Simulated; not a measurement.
# The cost of calculations on SiH4SOF2

SiH4SOF2 has 9 atoms, and is taken here as neutral and with spin multiplicity 1. A run at the CCSD(T)/def2-TZVPP level (233 basis functions) took 2.3 min, on 4 threads of an Arm Neoverse V1. Every run below took under five minutes.

Neighbour distances include: Si–F 1.58 to 1.59 Å, Si–O 1.62 Å, S–H 1.34 Å, Si–H 1.46 Å. No bond of normal length joins SiH2OF2 and H2S, which come within 2.48 Å. The geometry need not be a minimum. Single points, computed with an electronic-structure code. Hardware for each run: 4 threads of an Arm Neoverse V1.

| Method | Basis | Energy (hartree) | Correlation energy (hartree) | HOMO–LUMO gap (eV) | Wall time | Notes |
| --- | --- | --- | --- | --- | --- | --- |
| BLYP-D4 | def2-TZVPP (233 functions) | −965.31905 | – | – | 1.6 s |  |
| PBE-D4 | def2-TZVPP (233 functions) | −964.74736 | – | – | 1.6 s |  |
| B97M-V | def2-TZVPP (233 functions) | −965.07059 | – | – | 8.0 s |  |
| r²SCAN-D4 | def2-TZVPP (233 functions) | −965.17241 | – | – | 3.6 s |  |
| HF | STO-3G (37 functions) | −951.04898 | – | – | 0.10 s |  |
| B3LYP-D4 | def2-TZVPP (233 functions) | −965.39543 | – | – | 2.5 s |  |
| PBE0-D4 | def2-TZVPP (233 functions) | −964.81044 | – | 7.83 | 2.7 s |  |
| ωB97M-V | def2-TZVPP (233 functions) | −965.22689 | – | – | 7.5 s |  |
| PBE-QIDH | def2-TZVPP (233 functions) | −964.61141 | – | – | 4.5 s | 13 frozen orbitals |
| MP2 | def2-QZVPP (431 functions) | −964.06958 | −1.14580 | – | 16 s | 13 frozen orbitals |
| RPA@PBE | def2-TZVPP (233 functions) | −964.47175 | −1.64921 | – | 4.2 s | 13 frozen orbitals |
| CCSD(T) | def2-TZVPP (233 functions) | −964.00682 | −1.11791 | – | 2.3 min | 13 frozen orbitals |

At the same numerical settings on the same kind of machine, PBE-QIDH/def2-TZVPP took about 2.8 times as long as PBE-D4/def2-TZVPP, RPA@PBE/def2-TZVPP about 2.6 times and CCSD(T)/def2-TZVPP about 87 times. No ratio to PBE-D4/def2-TZVPP is drawn for MP2/def2-QZVPP, since the runs differ in settings.

The CCSD(T)/def2-TZVPP run was launched with `dft run in.yaml --threads 4 --pin off --events-out ev --progress --plain --max-ram 9574MiB`.

Each time is the wall time of a single run on a host shared with other jobs, which makes it rough. The program was a development build of December 2026, and later builds may differ in speed. Unless noted, its times include a search for a lower state from other starts. Results belong to these settings; their convergence is not shown here.
